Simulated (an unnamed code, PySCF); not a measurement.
# C2H5NSSi: results and run times by method

C2H5NSSi (SMILES C1=N[SiH2]SC1) has 10 atoms, and is taken here as neutral and with spin multiplicity 1.

Neighbour distances include: Si–S 2.16 Å, C–S 1.82 Å, Si–N 1.74 Å, C–N 1.25 Å. Single points, computed with PySCF 2.14.0.

| Method | Basis | Energy (hartree) | Correlation energy (hartree) | HOMO–LUMO gap (eV) | Dipole (D) | Wall time | Hardware | Notes |
| --- | --- | --- | --- | --- | --- | --- | --- | --- |
| SVWN5 | pcseg-1 (103 functions) | −817.93879 | – | 3.66 | 1.29 | 78 s | 1 thread, Intel Xeon at 2.5 GHz (Skylake/Cascade Lake) | also forces |
| HF | def2-SVP (103 functions) | −819.26451 | – | 13.29 | 1.34 | 28 s | 1 thread, Intel Xeon at 2.5 GHz (Skylake/Cascade Lake) | also forces |
| B3LYP | 6-31G* (93 functions) | −821.67534 | – | 5.78 | 1.27 | 78 s | 1 thread, Intel Xeon at 2.5 GHz (Skylake/Cascade Lake) | Cartesian functions; also forces |
| PBE0 | def2-SVP (103 functions) | −820.94236 | – | 6.14 | 1.31 | 1.7 min | 1 thread, Intel Xeon at 2.5 GHz (Skylake/Cascade Lake) | also forces |
| MP2 | def2-TZVP (197 functions) | −820.45322 | −0.79073 | – | – | 11 min | 1 thread, Intel Xeon at 2.5 GHz (Skylake/Cascade Lake) | 13 frozen orbitals; also forces |
| G₀W₀@B3LYP | cc-pVDZ (103 functions) | – | – | 10.36 | – | 66 s | 1 thread, Arm Neoverse V2 |  |

On like hardware and at like settings, PBE0/def2-SVP took about 3.6 times as long as HF/def2-SVP. No ratio to HF/def2-SVP is drawn for B3LYP/6-31G*, MP2/def2-TZVP or G₀W₀@B3LYP/cc-pVDZ, since the runs differ in hardware or settings. The GW gap is that between quasiparticle levels.

Another geometry was used too. Neighbour distances include: Si–S 2.18 Å, C–S 1.85 Å, Si–N 1.77 Å, C–N 1.27 Å. Single points, computed with the unnamed code. Hardware for each run: 2 threads of an Intel Xeon at 2.7 GHz.

| Method | Basis | Energy (hartree) | Correlation energy (hartree) | Notes |
| --- | --- | --- | --- | --- |
| MP2 | def2-TZVPP (247 functions) | −820.47529 | −0.81163 | 13 frozen orbitals |
| CCSD(T) | def2-SVP (103 functions) | −819.98880 | −0.72298 | 13 frozen orbitals |

The CCSD(T)/def2-SVP run was launched with `dft run input.yaml --threads 2 --pin off --max-ram 4350MiB --events-out events.jsonl --progress --plain --runs-dir runs`.

Each time is the wall time of a single run on a host shared with other jobs, which makes it rough. The unnamed code was a development build of December 2026. The results hold for the settings shown, and need not be converged.
